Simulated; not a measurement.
# C2H3AuClN at 3 levels of theory: results, times and hardware

C2H3AuClN has 8 atoms, and is taken here as neutral and with spin multiplicity 3, which need not be its ground state. A run at the PBE0-D4/def2-TZVP level (188 basis functions) needed 31 s, on 4 threads of an Arm Neoverse V1.

Neighbour distances: Au–Cl 2.27 Å, Au–C 1.91 Å, C–N 1.17 to 1.41 Å, C–H 1.10 Å. Single points, run with an electronic-structure code. Settings: def2-TZVP (188 functions); unrestricted; no search from other starts; core potential. Each run used 4 threads of an Arm Neoverse V1.

| Method | Energy (hartree) | Wall time | Notes |
| --- | --- | --- | --- |
| PBE-D4 | −728.34481 | 35 s | started from an earlier run |
| r²SCAN-D4 | −728.59745 | 94 s | started from an earlier run |
| PBE0-D4 | −728.32356 | 31 s |  |

No ratio to PBE-D4 is drawn for r²SCAN-D4 or PBE0-D4, because of different settings or a start from an earlier run.

The PBE0-D4 run was launched with `dft run in.yaml --threads 4 --pin off --events-out ev --progress --plain --max-ram 3916MiB`.

Each time is the wall time of a single run on a host shared with other jobs, which makes it rough. The times of the program are those of a development build of December 2026. The results hold for the settings shown, and need not be converged.
